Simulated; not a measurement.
# Se: results and run times by method

The system is Se in a periodic box. A run at the HSE06-D3(BJ) level (1 atom, 1×1×1 k mesh) finished in 5.0 s, on one NVIDIA H100 GPU and 2 threads of an AMD EPYC 7R13 (Zen 3).

Cell: 1 atom, edges of 10.500, 11.000 and 11.500 Å, angles of 90°. Single points, computed with an electronic-structure code. Settings: a 1×1×1 k mesh; spin-polarised. Each one ran with one NVIDIA H100 GPU and 2 threads of an AMD EPYC 7R13 (Zen 3).

| Method | Basis | Gap (eV) | Net moment (μB) | Wall time | Notes |
| --- | --- | --- | --- | --- | --- |
| PBE | PAW, 420 eV | 0.33 | 2.00 | 5.3 s | also forces |
| PBEsol | PAW, 420 eV | 0.28 | 2.00 | 3.2 s | also forces |
| r²SCAN | PAW, 500 eV | 1.07 | 2.00 | 9.4 s | also forces |
| HSE06-D3(BJ) | PAW, 420 eV | – | 2.00 | 5.0 s |  |

No ratio to PBE is drawn for r²SCAN or HSE06-D3(BJ), since the runs differ in settings.

Times are wall-clock times, each measured once on a host shared with other jobs, which makes it rough. Other jobs may have used the GPU too. The program was a development build of December 2026, and later builds may differ in speed. Gaps lie between the cell's highest filled and lowest empty level on the k mesh. Results belong to these settings; their convergence is not shown here.
